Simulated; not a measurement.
# AlSi2H2OCl: results and run times by method

AlSi2H2OCl has 7 atoms, and is taken here as neutral and with spin multiplicity 3, which need not be its ground state. A run at the PBE0/def2-TZVPD level (233 basis functions) finished in 78 s, on 1 thread of an AMD EPYC (Zen 3).

Neighbour distances include: Al–Cl 2.09 Å, Si–Si 2.24 Å, Al–Si 2.41 to 2.52 Å, Si–O 1.66 Å. Single point, run with an electronic-structure code. Settings: def2-TZVPD (233 functions); unrestricted. PBE0 took 78 s on 1 thread of an AMD EPYC (Zen 3). Result: energy −1357.56986 hartree.

Another geometry was used too. Neighbour distances include: Al–Cl 2.05 Å, Si–Si 2.33 Å, Al–Si 2.42 to 2.72 Å, Si–O 1.61 Å. Single point, computed with an electronic-structure code. Settings: def2-SVP (96 functions); unrestricted; no search from other starts. r²SCAN-D4 took 14 s on 1 thread of an AMD EPYC (Zen 3). Result: energy −1357.46263 hartree.

The PBE0/def2-TZVPD run was launched with `dft run input.yaml --threads 1 --pin off --max-ram 2610MiB --events-out events.jsonl --progress --plain --runs-dir runs`.

Each time is the wall time of a single run on a shared host, where other jobs can slow it. The program was a development build of December 2026, and later builds may differ in speed. Unless noted, its times include a search for a lower state from other starts. The results hold for the settings shown, and need not be converged.
